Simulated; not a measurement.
# Timings for Co2Si4: PBE, RPA@PBE and more

Co2Si4 has 6 atoms, and is taken here as neutral and with spin multiplicity 1. A run at the RPA@PBE/def2-TZVP level (238 basis functions) needed 2.1 min, on 4 threads of an Arm Neoverse V1, building on an earlier run. Every run below took under five minutes.

Neighbour distances: Co–Si 2.14 to 2.52 Å, Si–Si 2.35 to 2.64 Å. Single points, computed with an electronic-structure code. Settings: no search from other starts. Hardware for each run: 4 threads of an Arm Neoverse V1.

| Method | Basis | Energy (hartree) | Correlation energy (hartree) | HOMO–LUMO gap (eV) | Dipole (D) | Wall time | Notes |
| --- | --- | --- | --- | --- | --- | --- | --- |
| PBE-D4 | def2-TZVP (238 functions) | −3922.59687 | – | 0.02 | 1.38 | 7.5 s | started from an earlier run; also forces |
| r²SCAN-D4 | def2-TZVP (238 functions) | −3923.43083 | – | 0.22 | – | 18 s | started from an earlier run |
| HF | STO-3G (72 functions) | −3874.72578 | – | 6.20 | – | 2.3 s |  |
| LC-ωPBE | def2-TZVP (238 functions) | −3922.61947 | – | 5.95 | – | 26 s | started from an earlier run |
| PBE0-D4 | def2-TZVP (238 functions) | −3922.52335 | – | 1.98 | – | 41 s | started from an earlier run |
| B2PLYP | def2-TZVP (238 functions) | −3922.61012 | – | – | – | 53 s | 30 frozen orbitals; started from an earlier run |
| MP2 | def2-TZVP (238 functions) | −3919.83955 | −1.81451 | – | – | 2.1 min | 30 frozen orbitals; started from an earlier run |
| RPA@PBE | def2-TZVP (238 functions) | −3920.50241 | −2.89653 | – | – | 2.1 min | 30 frozen orbitals; started from an earlier run |

No ratio to PBE-D4/def2-TZVP is drawn for the higher levels, since the runs differ in settings.

The RPA@PBE/def2-TZVP run was launched with `dft run in.yaml --threads 4 --pin off --events-out ev --progress --plain --max-ram 4787MiB`.

Each time is the wall time of a single run on a shared host, where other jobs can slow it. The times of the program are those of a development build of December 2026. Results belong to these settings; their convergence is not shown here.
